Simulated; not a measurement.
# How long does r²SCAN take for Ba4WN4Cl2?

The system is a periodic cell of composition Ba4WN4Cl2. A run at the r²SCAN level (22 atoms, 4×5×3 k mesh) took 4.3 min, on 1 thread of an Intel Xeon Platinum 8259CL (Cascade Lake). Every run below took under five minutes.

Cell: 22 atoms, space group P2_1/m, edges of 8.534, 6.215 and 10.865 Å, angles of 90°, 98.9° and 90°, 25.87 Å³ per atom. Single points with forces, stress, populations and field gradients, computed with an electronic-structure code. Settings: a 4×5×3 k mesh; no spin polarisation. Each run used 1 thread of an Intel Xeon Platinum 8259CL (Cascade Lake).

| Method | Basis | Gap (eV) | Pressure (GPa) | Largest force (eV/Å) | Wall time |
| --- | --- | --- | --- | --- | --- |
| PBE | PAW, 420 eV | 2.26 | 0.0 | 0.321 | 2.2 min |
| r²SCAN | PAW, 500 eV | 2.60 | −1.1 | 0.198 | 4.3 min |

No cost ratio is given, since the runs differ in settings.

The r²SCAN run was launched with `dft run input.yaml --threads 1 --pin off --max-ram 2560MiB --backend cpu --events-out ev --progress --plain --runs-dir out`.

Times are wall-clock times, each measured once on a shared host, where other jobs can slow it. The times of the program are those of a development build of December 2026. Gaps are read on the k mesh, which can miss the band edges. The results hold for the settings shown, and need not be converged.
